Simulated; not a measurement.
# Timings for GeSiH2O: PBE0, CCSD(T) and more

GeSiH2O (SMILES [O-][Si]=[GeH2]) has 5 atoms, and is taken here with a charge of −1 and with spin multiplicity 2. A run at the CCSD(T)/def2-SVPD level (101 basis functions) needed 29 s, on 2 threads of an Arm Neoverse V2.

Neighbour distances: Ge–Si 2.49 Å, Si–O 1.57 Å, Ge–H 1.60 Å. Single points, computed with an electronic-structure code. Settings: unrestricted. Hardware for each run: 2 threads of an Arm Neoverse V2.

| Method | Basis | Energy (hartree) | Correlation energy (hartree) | Wall time | Notes |
| --- | --- | --- | --- | --- | --- |
| PBE0 | def2-TZVPD (155 functions) | −2442.53755 | – | 6.9 s | also forces |
| MP2 | def2-TZVPPD (176 functions) | −2440.98596 | −0.60887 | 7.5 s | 15 frozen orbitals |
| CCSD(T) | def2-SVPD (101 functions) | −2440.48454 | −0.56731 | 29 s | 15 frozen orbitals |

No ratio to PBE0/def2-TZVPD is drawn for MP2/def2-TZVPPD or CCSD(T)/def2-SVPD, since the runs differ in settings.

The CCSD(T)/def2-SVPD run was launched with `dft run input.yaml --threads 2 --pin off --max-ram 4350MiB --events-out events.jsonl --progress --plain --runs-dir runs`.

Each time is the wall time of a single run on a shared host, where other jobs can slow it. The times of the program are those of a development build of December 2026. Unless noted, its times include a search for a lower state from other starts. The results hold for the settings shown, and need not be converged.
